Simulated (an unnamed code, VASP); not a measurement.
# Cs3P3Te: results and run times by method

The system is a crystal of composition Cs3P3Te. A run at the r²SCAN level (7 atoms, 6×6×8 k mesh) took 27 min in VASP, with 1 MPI rank on an AMD EPYC (Zen 5).

Starting cell: 7 atoms, space group P-62m, edges of 8.044, 8.044 and 5.283 Å, angles of 90°, 90° and 120°, 42.29 Å³ per atom. Relaxation of cell and atoms, run with the unnamed code. Settings: plane waves to 420 eV with PAW; a 3×3×3 k mesh; no spin polarisation; PBE. Result: relaxed volume 66.89 Å³/atom, no gap.

Another cell: 7 atoms, space group P-62m, edges of 8.534, 8.534 and 4.808 Å, angles of 90°, 90° and 120°, 43.31 Å³ per atom. Single point with forces and stress, run with VASP 6.6.1. Settings: plane waves to 550 eV with PAW (Cs_sv, P, Te); a 6×6×8 k mesh; no spin polarisation. r²SCAN took 27 min with 1 MPI rank on an AMD EPYC (Zen 5). Result: gap 0.44 eV, pressure −0.6 GPa, largest force 0.284 eV/Å.

The time of r²SCAN includes a first step with PBE, which took 6.3 min.

Each step of the r²SCAN run was launched with `mpirun -np 1 vasp_std > vasp.out`.

Times are wall-clock times, each measured once on a host shared with other jobs, which makes it rough. The unnamed code was a development build of December 2026. Gaps are read on the k mesh, which can miss the band edges. The results hold for the settings shown, and need not be converged.
